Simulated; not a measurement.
# Timings for C12H20O4Sn: PBE, B3LYP and more

C12H20O4Sn has 37 atoms, and is taken here as neutral and with spin multiplicity 1. A geometry optimisation at the B3LYP-D3(BJ)/def2-TZVP level (666 basis functions) took 17 min, on 8 threads of an Intel Xeon Platinum 8488C (Sapphire Rapids).

Neighbour distances at the start include: Sn–O 2.24 to 2.25 Å, Sn–C 2.15 Å, C–O 1.28 Å, C–C 1.42 to 1.51 Å. Geometry optimisations, run with an electronic-structure code. Settings: def2-TZVP (666 functions); core potential.

| Method | Energy (hartree) | Dipole (D) | Wall time | Hardware |
| --- | --- | --- | --- | --- |
| PBE-D3(BJ) | −983.98699 | 0.47 | 5.3 min | 8 threads, Intel Xeon 6975P-C (Granite Rapids) |
| HF | −979.23577 | 0.93 | 20 min | 8 threads, Intel Xeon Platinum 8375C (Ice Lake) |
| B3LYP-D3(BJ) | −985.04843 | 0.60 | 17 min | 8 threads, Intel Xeon Platinum 8488C (Sapphire Rapids) |
| PBE0-D3(BJ) | −984.04129 | 0.60 | 24 min | 8 threads, Intel Xeon Platinum 8375C (Ice Lake) |

No ratio to PBE-D3(BJ) is drawn for B3LYP-D3(BJ) or PBE0-D3(BJ), since the runs differ in hardware.

The B3LYP-D3(BJ) run was launched with `dft run input.yaml --threads 8 --pin off --max-ram 20480MiB --backend cpu --events-out ev --progress --plain --runs-dir out`.

Each time is the wall time of a single run on a host shared with other jobs, which makes it rough. The times of the program are those of a development build of December 2026. Unless noted, its times include a search for a lower state from other starts. The results hold for the settings shown, and need not be converged.
